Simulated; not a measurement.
# Timings for SnSiH4F: PBE, CCSD(T) and more

SnSiH4F (SMILES F[SiH2][SnH2+]) has 7 atoms, and is taken here with a charge of +1 and with spin multiplicity 1. A run at the CCSD(T)/def2-TZVPP level (179 basis functions) finished in 95 s, on 2 threads of an Intel Xeon at 2.5 GHz.

Neighbour distances: Sn–Si 2.63 Å, Si–F 1.58 Å, Sn–H 1.70 Å, Si–H 1.48 Å. Single points, computed with an electronic-structure code. Settings: def2-TZVPP (179 functions); core potential. Each run used 2 threads of an Intel Xeon at 2.5 GHz.

| Method | Energy (hartree) | Correlation energy (hartree) | HOMO–LUMO gap (eV) | Wall time | Notes |
| --- | --- | --- | --- | --- | --- |
| PBE-D4 | −605.58938 | – | – | 4.7 s |  |
| r²SCAN-D4 | −605.85133 | – | – | 7.5 s |  |
| B3LYP-D4 | −605.94772 | – | – | 6.5 s |  |
| PBE0-D4 | −605.62927 | – | 4.85 | 7.0 s |  |
| ωB97M-V | −605.73639 | – | – | 14 s |  |
| CCSD(T) | −604.60022 | −0.71221 | – | 95 s | 10 frozen orbitals |

At the same numerical settings on the same kind of machine, r²SCAN-D4 took about 1.6 times as long as PBE-D4, ωB97M-V about 3.0 times and CCSD(T) about 20 times.

The CCSD(T) run was launched with `dft run in.yaml --threads 2 --pin off --events-out ev --progress --plain --max-ram 4352MiB`.

Each time is the wall time of a single run on a shared host, where other jobs can slow it. The program was a development build of December 2026, and later builds may differ in speed. Unless noted, its times include a search for a lower state from other starts. The results hold for the settings shown, and need not be converged.
